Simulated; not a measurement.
# Timings for SiH2OF: PBE, CCSD(T) and more

SiH2OF has 5 atoms, and is taken here with a charge of +1 and with spin multiplicity 1. A run at the CCSD(T)/def2-TZVPP level (132 basis functions) took 4.3 s, on 2 threads of an Arm Neoverse V2. Every run below took under ten seconds.

Neighbour distances: Si–F 1.57 Å, Si–O 1.90 Å, O–H 0.97 Å. Single points, computed with an electronic-structure code. Settings: def2-TZVPP (132 functions). Each run used 2 threads of an Arm Neoverse V2.

| Method | Energy (hartree) | Correlation energy (hartree) | HOMO–LUMO gap (eV) | Wall time | Notes |
| --- | --- | --- | --- | --- | --- |
| PBE-D4 | −465.30235 | – | – | 0.85 s |  |
| r²SCAN-D4 | −465.51290 | – | – | 1.9 s |  |
| B3LYP-D4 | −465.64868 | – | – | 1.2 s |  |
| PBE0-D4 | −465.32431 | – | 6.77 | 1.1 s |  |
| ωB97M-V | −465.56562 | – | – | 3.7 s |  |
| CCSD(T) | −464.90455 | −0.61778 | – | 4.3 s | 7 frozen orbitals |

On like hardware and at like settings, ωB97M-V took about 2.0 times as long as r²SCAN-D4, and CCSD(T) about 2.3 times.

The CCSD(T) run was launched with `dft run in.yaml --threads 2 --pin off --events-out ev --progress --plain --max-ram 4352MiB`.

Times are wall-clock times, each measured once on a host shared with other jobs, which makes it rough. The times of the program are those of a development build of December 2026. Unless noted, its times include a search for a lower state from other starts. Results belong to these settings; their convergence is not shown here.
